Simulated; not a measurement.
# Al2N2H8 at 11 levels of theory: results, times and hardware

Al2N2H8 has 12 atoms, and is taken here as neutral and with spin multiplicity 1. A run at the CCSD(T)/def2-TZVPP level (258 basis functions) needed 66 s, on 4 threads of an Arm Neoverse V2.

Neighbour distances: Al–Al 2.82 Å, Al–N 1.96 Å, Al–H 1.59 Å, N–H 1.01 Å. Single points, run with an electronic-structure code. Each one ran with 4 threads of an Arm Neoverse V2.

| Method | Basis | Energy (hartree) | Correlation energy (hartree) | HOMO–LUMO gap (eV) | Dipole (D) | Wall time | Notes |
| --- | --- | --- | --- | --- | --- | --- | --- |
| LDA | def2-TZVPP (258 functions) | −596.29917 | – | 5.50 | – | 1.1 s |  |
| revPBE-D4 | def2-TZVPP (258 functions) | −599.24353 | – | 5.76 | – | 1.8 s |  |
| B97M-V | def2-TZVPP (258 functions) | −599.25105 | – | 6.25 | – | 7.5 s |  |
| r²SCAN-D4 | def2-TZVPP (258 functions) | −599.25590 | – | 6.49 | 0.01 | 3.8 s | also forces |
| HSE06-D4 | def2-TZVPP (258 functions) | −598.99331 | – | 6.94 | – | 2.4 s |  |
| LC-ωPBE | def2-TZVPP (258 functions) | −599.14793 | – | 12.49 | – | 2.0 s |  |
| PBE0-D4 | def2-TZVPP (258 functions) | −599.01272 | – | 7.71 | – | 2.2 s |  |
| PBE-QIDH | def2-TZVPP (258 functions) | −598.82187 | – | – | – | 3.9 s | 12 frozen orbitals |
| MP2 | def2-QZVPP (494 functions) | −598.28122 | −0.66511 | – | – | 15 s | 12 frozen orbitals |
| RPA@PBE | def2-TZVPP (258 functions) | −598.62937 | −1.08301 | – | – | 4.2 s | 12 frozen orbitals |
| CCSD(T) | def2-TZVPP (258 functions) | −598.28622 | −0.69042 | – | – | 66 s | 12 frozen orbitals |

With matching settings and hardware, PBE-QIDH/def2-TZVPP took about 3.7 times as long as LDA/def2-TZVPP, RPA@PBE/def2-TZVPP about 4.0 times and CCSD(T)/def2-TZVPP about 62 times. No ratio to LDA/def2-TZVPP is drawn for r²SCAN-D4/def2-TZVPP or MP2/def2-QZVPP, since the runs differ in settings.

The CCSD(T)/def2-TZVPP run was launched with `dft run in.yaml --threads 4 --pin off --events-out ev --progress --plain --max-ram 10444MiB`.

Times are wall-clock times, each measured once on a host shared with other jobs, which makes it rough. The times of the program are those of a development build of December 2026. Unless noted, its times include a search for a lower state from other starts. The results hold for the settings shown, and need not be converged.
